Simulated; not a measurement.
KLiN2 at 11 levels of theory: results, times and hardware

KLiN2 has 4 atoms, and is taken here as neutral and with spin multiplicity 1. A run at the CCSD(T)/def2-TZVPD level (127 basis functions) took 39 s, on 1 thread of an Intel Xeon at 2.5 GHz (Skylake/Cascade Lake).

Neighbour distances: K–Li 2.99 Å, N–N 1.14 Å, Li–N 1.93 Å. Single points, run with an electronic-structure code. Hardware for each run: 1 thread of an Intel Xeon at 2.5 GHz (Skylake/Cascade Lake).

Method    Basis                       Energy (hartree)  Correlation energy (hartree)  Wall time  Notes
BLYP-D4   pcseg-1 (61 functions)      −716.85345        –                             6.9 s
PBE       pcseg-1 (61 functions)      −716.50214        –                             6.0 s
B97M-V    pcseg-1 (61 functions)      −716.68525        –                             23 s
HF        pcseg-1 (61 functions)      −715.37216        –                             2.0 s
B3LYP-D4  pcseg-1 (61 functions)      −716.87910        –                             8.4 s
BHLYP     pcseg-1 (61 functions)      −716.77725        –                             6.3 s
ωB97M-V   pcseg-1 (61 functions)      −716.77369        –                             18 s
B2PLYP    pcseg-1 (61 functions)      −716.56969        –                             8.7 s      7 frozen orbitals
MP2       pcseg-1 (61 functions)      −715.84108        −0.46892                      2.5 s      7 frozen orbitals
RPA@PBE   pcseg-1 (61 functions)      −716.05916        −0.72054                      14 s       7 frozen orbitals
CCSD(T)   pcseg-1 (61 functions)      −715.87543        −0.50327                      5.7 s      7 frozen orbitals
CCSD(T)   def2-TZVPD (127 functions)  −716.18235        −0.64411                      39 s       7 frozen orbitals

With matching settings and hardware, ωB97M-V/pcseg-1 took about 9.0 times as long as HF/pcseg-1. No ratio to HF/pcseg-1 is drawn for the other higher levels, because of different settings or searches for a lower state. MP2/pcseg-1 gives 93 % of the correlation energy of CCSD(T)/pcseg-1.

The CCSD(T)/def2-TZVPD run was launched with:
    dft run molecule.yaml --threads 1 --pin off --max-ram 2610MiB --events-out events.jsonl --progress --plain --runs-dir runs

Times are wall-clock times, each measured once on a host shared with other jobs, which makes it rough. The program was a development build of December 2026, and later builds may differ in speed. Unless noted, its times include a search for a lower state from other starts. The results hold for the settings shown, and need not be converged.
